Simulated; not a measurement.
The cost of calculations on C4H2K

C4H2K (SMILES C=C=C=[C][K]) has 7 atoms, and is taken here as neutral and with spin multiplicity 2. A run at the CCSD(T)/def2-SVP level (90 basis functions) needed 93 s, on 2 threads of an AMD EPYC (Zen 3). Every run below took under five minutes.

Neighbour distances: K–C 2.59 Å, C–C 1.27 to 1.32 Å, C–H 1.10 Å. Single points, computed with an electronic-structure code. Settings: unrestricted. Each one ran with 2 threads of an AMD EPYC (Zen 3).

Method   Basis                       Energy (hartree)  Correlation energy (hartree)  Dipole (D)  Wall time  Notes
PBE0     def2-TZVPD (202 functions)  −753.10032        –                             11.32       34 s       also forces
MP2      def2-TZVPP (185 functions)  −752.43002        −0.70445                      –           59 s       9 frozen orbitals
CCSD(T)  def2-SVP (90 functions)     −752.05298        −0.57408                      –           93 s       9 frozen orbitals

No ratio to PBE0/def2-TZVPD is drawn for MP2/def2-TZVPP or CCSD(T)/def2-SVP, since the runs differ in settings. ⟨S²⟩ of the unrestricted determinant reaches 1.43, against 0.75 for a pure spin state. The T1 diagnostic reaches 0.048, so coupled cluster is less dependable here than usual.

Another geometry was used too. Neighbour distances: K–C 2.55 Å, C–C 1.25 to 1.31 Å, C–H 1.08 Å. Single point, run with an electronic-structure code. Settings: def2-SVP (90 functions); unrestricted; no search from other starts. r²SCAN-D4 took 11 s on 2 threads of an AMD EPYC (Zen 3). Result: energy −753.08664 hartree.

The CCSD(T)/def2-SVP run was launched with:
    dft run input.yaml --threads 2 --pin off --max-ram 4350MiB --events-out events.jsonl --progress --plain --runs-dir runs

Each time is the wall time of a single run on a shared host, where other jobs can slow it. The program was a development build of December 2026, and later builds may differ in speed. Unless noted, its times include a search for a lower state from other starts. Results belong to these settings; their convergence is not shown here.
